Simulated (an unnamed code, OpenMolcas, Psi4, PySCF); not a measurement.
# S2F2: results and run times by method

S2F2 (SMILES FS(F)=S) has 4 atoms, and is taken here as neutral and with spin multiplicity 1. A run at the CCSDT/6-31G level (44 basis functions) finished in 13 s in the unnamed code, on 1 thread of an Arm Neoverse V1.

Neighbour distances: S–S 1.86 Å, S–F 1.61 Å. Single points, run with the unnamed code.

| Method | Basis | Energy (hartree) | Correlation energy (hartree) | HOMO–LUMO gap (eV) | Wall time | Hardware | Notes |
| --- | --- | --- | --- | --- | --- | --- | --- |
| PBE | def2-SVPD (100 functions) | −995.13105 | – | 3.87 | 4.8 s | 1 thread, Arm Neoverse V2 |  |
| revPBE | def2-SVPD (100 functions) | −995.43776 | – | 3.89 | 4.8 s | 1 thread, Arm Neoverse V2 |  |
| r²SCAN | def2-SVPD (100 functions) | −995.50768 | – | 4.23 | 10 s | 1 thread, Arm Neoverse V2 |  |
| HF | def2-SVPD (100 functions) | −993.45878 | – | 12.09 | 2.3 s | 1 thread, Arm Neoverse V2 |  |
| B3LYP | def2-SVPD (100 functions) | −995.66675 | – | 5.47 | 6.0 s | 1 thread, Arm Neoverse V2 |  |
| HSE06 | def2-SVPD (100 functions) | −995.15140 | – | 5.13 | 6.6 s | 1 thread, Arm Neoverse V2 |  |
| PBE0 | def2-SVPD (100 functions) | −995.17298 | – | 5.91 | 6.3 s | 1 thread, Arm Neoverse V2 |  |
| PBE-QIDH | def2-SVPD (100 functions) | −994.89958 | – | – | 9.6 s | 1 thread, Arm Neoverse V2 | 12 frozen orbitals |
| MP2 | def2-SVPD (100 functions) | −994.14479 | −0.68602 | – | 2.9 s | 1 thread, Arm Neoverse V2 | 12 frozen orbitals |
| RPA@PBE | def2-SVPD (100 functions) | −994.44059 | −1.03770 | – | 8.4 s | 1 thread, Arm Neoverse V2 | 12 frozen orbitals |
| CCSD(T) | def2-SVPD (100 functions) | −994.18625 | −0.72748 | – | 23 s | 1 thread, Arm Neoverse V2 | 12 frozen orbitals |
| CCSDT | 6-31G (44 functions) | −993.99401 | −0.38983 | – | 13 s | 1 thread, Arm Neoverse V1 | 12 frozen orbitals |
| CCSDT(Q) | STO-3G (28 functions) | −982.35897 | −0.12408 | – | 0.70 s | 1 thread, Arm Neoverse V1 | 12 frozen orbitals |
| CCSDTQ | STO-3G (28 functions) | −982.35890 | −0.12402 | – | 23 s | 1 thread, Arm Neoverse V1 | 12 frozen orbitals |
| full CI | STO-3G (28 functions) | −982.35885 | – | – | 1.2 s | 1 thread, Arm Neoverse V1 | 12 frozen orbitals |

On like hardware and at like settings, PBE-QIDH/def2-SVPD took about 2.0 times as long as PBE/def2-SVPD, MP2/def2-SVPD about 0.60 times and RPA@PBE/def2-SVPD about 1.7 times. A ratio under one can come from fewer iterations or a quieter host. No ratio to PBE/def2-SVPD is drawn for some of the others, since the runs differ in hardware or settings. MP2/def2-SVPD gives 94 % of the correlation energy of CCSD(T)/def2-SVPD.

Another geometry was used too. Neighbour distances: S–S 1.87 Å, S–F 1.68 Å. Single points, run with PySCF 2.14.0. Each run used 1 thread of an Arm Neoverse V1.

| Method | Basis | Energy (hartree) | Correlation energy (hartree) | HOMO–LUMO gap (eV) | Dipole (D) | Notes |
| --- | --- | --- | --- | --- | --- | --- |
| PBE | STO-3G (28 functions) | −983.66196 | – | 3.52 | 1.32 |  |
| r²SCAN | STO-3G (28 functions) | −984.13749 | – | 3.80 | 1.36 |  |
| B3LYP | STO-3G (28 functions) | −984.17994 | – | 5.14 | 1.42 |  |
| B2PLYP | STO-3G (28 functions) | −983.65770 | – | – | – | 12 frozen orbitals |
| MP2 | STO-3G (28 functions) | −982.34297 | −0.09962 | – | – | 12 frozen orbitals |
| CISD | STO-3G (28 functions) | −982.36916 | −0.12581 | – | – | 12 frozen orbitals |
| G₀W₀@AM05 | cc-pVDZ (64 functions) | – | – | 10.11 | – | density fitting |
| CCSD(T) | STO-3G (28 functions) | −982.38284 | −0.13949 | – | – | 12 frozen orbitals |
| CCSDT(Q) | STO-3G (28 functions) | −982.38564 | −0.14229 | – | – | 12 frozen orbitals |

The GW gap is that between quasiparticle levels. CCSDT(Q)/STO-3G lies 2.80 millihartree below CCSD(T)/STO-3G.

Neighbour distances: S–S 1.86 Å, S–F 1.61 Å. Single points, computed with Psi4 1.11. Settings: def2-SVPD (100 functions).

| Method | Energy (hartree) | Correlation energy (hartree) | HOMO–LUMO gap (eV) | Dipole (D) | Notes |
| --- | --- | --- | --- | --- | --- |
| PBE | −995.13105 | – | 3.87 | 0.90 |  |
| r²SCAN | −995.50772 | – | 4.23 | 0.91 | also forces |
| HF | −993.45878 | – | 12.09 | 1.30 | also forces |
| ωB97X | −995.58101 | – | 10.32 | 1.04 | also forces |
| B2PLYP | −995.22327 | – | – | – | 12 frozen orbitals; density fitting for correlation |
| MP2 | −994.14479 | −0.68602 | – | – | 12 frozen orbitals |
| MP3 | −994.14946 | −0.69068 | – | – | 12 frozen orbitals |
| CCSD(T) | −994.18625 | −0.72748 | – | – | 12 frozen orbitals |

No ratio to PBE is drawn for the higher levels, since the runs differ in hardware or settings. MP2 gives 94 % of the correlation energy of CCSD(T).

The geometry is the same as just above. Single points, computed with OpenMolcas 26.06. Each run used 1 thread of an Arm Neoverse V2.

| Method | Basis | Energy (hartree) | Correlation energy (hartree) | HOMO–LUMO gap (eV) | Dipole (D) | Notes |
| --- | --- | --- | --- | --- | --- | --- |
| PBE | STO-3G (28 functions) | −983.63318 | – | 3.95 | 1.69 |  |
| r²SCAN | STO-3G (28 functions) | −984.11105 | – | 4.28 | 1.73 |  |
| HF | STO-3G (28 functions) | −982.23488 | – | 13.28 | 2.51 |  |
| PBE0 | STO-3G (28 functions) | −983.76571 | – | 6.09 | 1.84 |  |
| B2PLYP | STO-3G (28 functions) | −983.63498 | – | – | – | 12 frozen orbitals |
| MP2 | STO-3G (28 functions) | −982.32358 | −0.08870 | – | – | 12 frozen orbitals |
| CISD | STO-3G (28 functions) | −982.34660 | −0.11171 | – | – | 12 frozen orbitals |
| CCSD(T) | def2-SVPD (100 functions) | −994.18625 | −0.72748 | – | – | 12 frozen orbitals; Cholesky decomposition |

The CCSDT/6-31G run was launched with `dft run run.yaml --threads 1 --pin off --max-ram 3480MiB --events-out events.jsonl --progress --plain --runs-dir runs`.

Each time is the wall time of a single run on a host shared with other jobs, which makes it rough. The unnamed code was a development build of December 2026, and later builds may differ in speed. Unless noted, its times include a search for a lower state from other starts. The results hold for the settings shown, and need not be converged.
